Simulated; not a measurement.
# C2H8O2Si2 at 8 levels of theory: results, times and hardware

C2H8O2Si2 (SMILES C=C[Si](O)(O)[SiH3]) has 14 atoms, and is taken here as neutral and with spin multiplicity 1. A run at the CCSD(T)/def2-TZVPP level (320 basis functions) finished in 20 s, on one NVIDIA H100 GPU and 2 threads of an AMD EPYC 7R13 (Zen 3).

Neighbour distances include: Si–Si 2.35 Å, Si–O 1.65 Å, Si–C 1.85 Å, C–C 1.33 Å. Single points, run with an electronic-structure code. Each run used one NVIDIA H100 GPU and 2 threads of an AMD EPYC 7R13 (Zen 3).

| Method | Basis | Energy (hartree) | Correlation energy (hartree) | HOMO–LUMO gap (eV) | Dipole (D) | Wall time | Notes |
| --- | --- | --- | --- | --- | --- | --- | --- |
| PBE-D4 | def2-TZVPP (320 functions) | −810.09446 | – | 4.67 | 1.18 | 21 s | also forces |
| r²SCAN-D4 | def2-TZVPP (320 functions) | −810.48565 | – | 5.11 | 1.19 | 29 s | also forces |
| PBE0-D4 | def2-TZVPP (320 functions) | −810.16248 | – | 6.78 | – | 18 s |  |
| ωB97M-V | def2-TZVPP (320 functions) | −810.52658 | – | 10.82 | 1.18 | 41 s | also forces |
| ωB97X-V | def2-TZVPP (320 functions) | −810.49225 | – | 11.20 | – | 49 s |  |
| B2PLYP | def2-TZVPP (320 functions) | −810.24714 | – | – | – | 27 s | 14 frozen orbitals |
| MP2 | def2-QZVPP (608 functions) | −809.35004 | −1.12628 | – | – | 61 s | 14 frozen orbitals |
| CCSD(T) | def2-TZVPP (320 functions) | −809.33756 | −1.14284 | – | – | 20 s | 14 frozen orbitals |

No ratio to PBE-D4/def2-TZVPP is drawn for the higher levels, because of different settings or a GPU on a shared host. A busy host probably lengthened these runs.

The CCSD(T)/def2-TZVPP run was launched with `dft run in.yaml --threads 2 --pin off --events-out ev --progress --plain --max-ram 32768MiB --backend cuda --devices 0, --max-vram 18GiB`.

Each time is the wall time of a single run on a shared host, where other jobs can slow it. Other jobs may have used the GPU too. The program was a development build of December 2026, and later builds may differ in speed. Unless noted, its times include a search for a lower state from other starts. Results belong to these settings; their convergence is not shown here.
